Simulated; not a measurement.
# C3H4AlGa: results and run times by method

C3H4AlGa has 9 atoms, and is taken here as neutral and with spin multiplicity 1. A run at the r²SCAN-D4/def2-SVP level (112 basis functions) took 10 s, on 2 threads of an Intel Xeon at 2.5 GHz (Skylake/Cascade Lake). Every run below took under a minute.

Neighbour distances include: Ga–C 2.10 Å, Al–C 1.93 Å, C–C 1.33 to 1.67 Å, Al–H 1.55 to 1.57 Å. Single points, computed with an electronic-structure code. Each one ran with 2 threads of an Intel Xeon at 2.5 GHz (Skylake/Cascade Lake).

| Method | Basis | Energy (hartree) | Wall time | Notes |
| --- | --- | --- | --- | --- |
| r²SCAN-D4 | def2-SVP (112 functions) | −2283.36048 | 10 s | no search from other starts |
| HF | STO-3G (46 functions) | −2254.22360 | 10 s |  |

No cost ratio is given, since the runs differ in settings. A busy host probably lengthened the run of HF/STO-3G.

The r²SCAN-D4/def2-SVP run was launched with `dft run input.yaml --threads 2 --pin off --max-ram 4350MiB --events-out events.jsonl --progress --plain --runs-dir runs`.

Times are wall-clock times, each measured once on a host shared with other jobs, which makes it rough. The times of the program are those of a development build of December 2026. Unless noted, its times include a search for a lower state from other starts. Results belong to these settings; their convergence is not shown here.
